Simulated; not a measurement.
# What PBE and CCSD(T) cost for WPt3

WPt3 has 4 atoms, and is taken here as neutral and with spin multiplicity 1. A run at the CCSD(T)/def2-SVP level (128 basis functions) needed 2.8 min, on 4 threads of an Arm Neoverse N1, building on an earlier run. Every run below took under five minutes.

Neighbour distances: W–Pt 2.27 Å. Single points, computed with an electronic-structure code. Settings: core potential. Each one ran with 4 threads of an Arm Neoverse N1.

| Method | Basis | Energy (hartree) | Correlation energy (hartree) | HOMO–LUMO gap (eV) | Dipole (D) | Wall time | Notes |
| --- | --- | --- | --- | --- | --- | --- | --- |
| PBE-D4 | def2-TZVP (160 functions) | −425.40975 | – | 0.71 | – | 3.7 s | no search from other starts; started from an earlier run |
| B97M-V | def2-TZVP (160 functions) | −425.09661 | – | 0.63 | – | 20 s | no search from other starts; started from an earlier run |
| r²SCAN-D4 | def2-TZVP (160 functions) | −425.38288 | – | 0.94 | – | 9.0 s | no search from other starts; started from an earlier run |
| BHLYP-D4 | def2-TZVP (160 functions) | −424.51534 | – | 3.55 | – | 7.5 s | no search from other starts; started from an earlier run |
| PBE0-D3(BJ)-ATM | def2-SVPD (140 functions) | −425.08067 | – | – | 0.74 | 30 s | also forces |
| ωB97M-V | def2-TZVP (160 functions) | −424.71161 | – | 5.85 | – | 33 s | no search from other starts; started from an earlier run |
| PBE-QIDH | def2-TZVP (160 functions) | −424.46668 | – | – | – | 12 s | no frozen orbitals; no search from other starts; started from an earlier run |
| MP2 | def2-TZVP (160 functions) | −423.49380 | −1.99771 | – | – | 15 s | no frozen orbitals; no search from other starts; started from an earlier run |
| RPA@PBE | def2-TZVP (160 functions) | −423.77464 | −2.40881 | – | – | 12 s | no frozen orbitals; no search from other starts; started from an earlier run |
| CCSD(T) | def2-SVP (128 functions) | −422.99827 | −1.55114 | – | – | 2.8 min | no frozen orbitals; no search from other starts; started from an earlier run |

No ratio to PBE-D4/def2-TZVP is drawn for the higher levels, because of different settings or a start from an earlier run. The T1 diagnostic reaches 0.060, so coupled cluster is less dependable here than usual.

The CCSD(T)/def2-SVP run was launched with `dft run in.yaml --threads 4 --pin off --events-out ev --progress --plain --max-ram 3916MiB`.

Times are wall-clock times, each measured once on a shared host, where other jobs can slow it. The program was a development build of December 2026, and later builds may differ in speed. Unless noted, its times include a search for a lower state from other starts. The results hold for the settings shown, and need not be converged.
